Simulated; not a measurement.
# The cost of calculations on B6As5H18

B6As5H18 has 29 atoms, and is taken here with a charge of −1 and with spin multiplicity 1. A run at the RPA@PBE/def2-TZVP level (534 basis functions) took 15 s, on one NVIDIA H100 GPU and 2 threads of an AMD EPYC 7R13 (Zen 3), building on an earlier run. Every run below took under a minute.

Neighbour distances: B–As 2.06 to 2.10 Å, As–H 1.52 to 1.53 Å, B–H 1.22 to 1.23 Å. Single points, computed with an electronic-structure code. Settings: no search from other starts. Each run used one NVIDIA H100 GPU and 2 threads of an AMD EPYC 7R13 (Zen 3).

| Method | Basis | Energy (hartree) | Correlation energy (hartree) | HOMO–LUMO gap (eV) | Wall time | Notes |
| --- | --- | --- | --- | --- | --- | --- |
| LDA | def2-TZVP (534 functions) | −11321.28854 | – | 4.16 | 9.5 s | density fitting; started from an earlier run |
| PBE-D4 | def2-TZVP (534 functions) | −11337.61284 | – | 4.26 | 10 s | density fitting; started from an earlier run |
| r²SCAN-D4 | def2-TZVP (534 functions) | −11339.39528 | – | 4.74 | 11 s | density fitting; started from an earlier run; also forces |
| HF | 6-31G (225 functions) | −11327.78681 | – | 12.35 | 10 s |  |
| B3LYP-D4 | def2-TZVP (534 functions) | −11339.83808 | – | 5.68 | 7.0 s | density fitting; started from an earlier run |
| PBE0-D4 | def2-SVP (334 functions) | −11336.46621 | – | 6.30 | 7.0 s | started from an earlier run |
| PBE-QIDH | def2-TZVP (534 functions) | −11336.32125 | – | – | 11 s | 51 frozen orbitals; density fitting; started from an earlier run |
| MP2 | def2-TZVP (534 functions) | −11331.82535 | −2.11564 | – | 8.5 s | 51 frozen orbitals; started from an earlier run |
| RPA@PBE | def2-TZVP (534 functions) | −11332.95507 | −3.41907 | – | 15 s | 51 frozen orbitals; started from an earlier run |

No ratio to PBE-D4/def2-TZVP is drawn for the higher levels, because of different settings or a start from an earlier run. A busy host probably lengthened the runs of LDA/def2-TZVP, PBE-D4/def2-TZVP and HF/6-31G.

The RPA@PBE/def2-TZVP run was launched with `dft run in.yaml --threads 2 --pin off --events-out ev --progress --plain --max-ram 32768MiB --backend cuda --devices 0, --max-vram 18GiB`.

Times are wall-clock times, each measured once on a host shared with other jobs, which makes it rough. Other jobs may have used the GPU too. The program was a development build of December 2026, and later builds may differ in speed. The results hold for the settings shown, and need not be converged.
